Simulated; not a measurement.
# What r²SCAN and MP2 cost for AlSiO2F

AlSiO2F (SMILES O=[Si](F)[O][Al]) has 5 atoms, and is taken here as neutral and with spin multiplicity 1. A run at the MP2/def2-TZVPP level (177 basis functions) took 4.8 s, on 1 thread of an Arm Neoverse V2.

Neighbour distances: Si–F 1.60 Å, Si–O 1.52 to 1.61 Å, Al–O 1.75 Å. Single points, run with an electronic-structure code. Each run used 1 thread of an Arm Neoverse V2.

| Method | Basis | Energy (hartree) | Correlation energy (hartree) | HOMO–LUMO gap (eV) | Dipole (D) | Wall time | Notes |
| --- | --- | --- | --- | --- | --- | --- | --- |
| PBE0 | def2-TZVPD (206 functions) | −782.02441 | – | 5.73 | 4.73 | 12 s | also forces |
| MP2 | def2-TZVPP (177 functions) | −781.20220 | −0.87499 | – | – | 4.8 s | 13 frozen orbitals |
| CCSD(T) | def2-SVP (78 functions) | −780.50678 | −0.70876 | – | – | 3.9 s | 13 frozen orbitals |

No ratio to PBE0/def2-TZVPD is drawn for MP2/def2-TZVPP or CCSD(T)/def2-SVP, since the runs differ in settings.

Another geometry was used too. Neighbour distances: Si–F 1.59 Å, Si–O 1.50 to 1.60 Å, Al–O 1.70 Å. Single point, run with an electronic-structure code. Settings: def2-SVP (78 functions); no search from other starts. r²SCAN-D4 took 2.2 s on 1 thread of an Arm Neoverse V2. Result: energy −781.82685 hartree, HOMO–LUMO gap 4.33 eV.

The MP2/def2-TZVPP run was launched with `dft run input.yaml --threads 1 --pin off --max-ram 2610MiB --events-out events.jsonl --progress --plain --runs-dir runs`.

Times are wall-clock times, each measured once on a shared host, where other jobs can slow it. The program was a development build of December 2026, and later builds may differ in speed. Unless noted, its times include a search for a lower state from other starts. The results hold for the settings shown, and need not be converged.
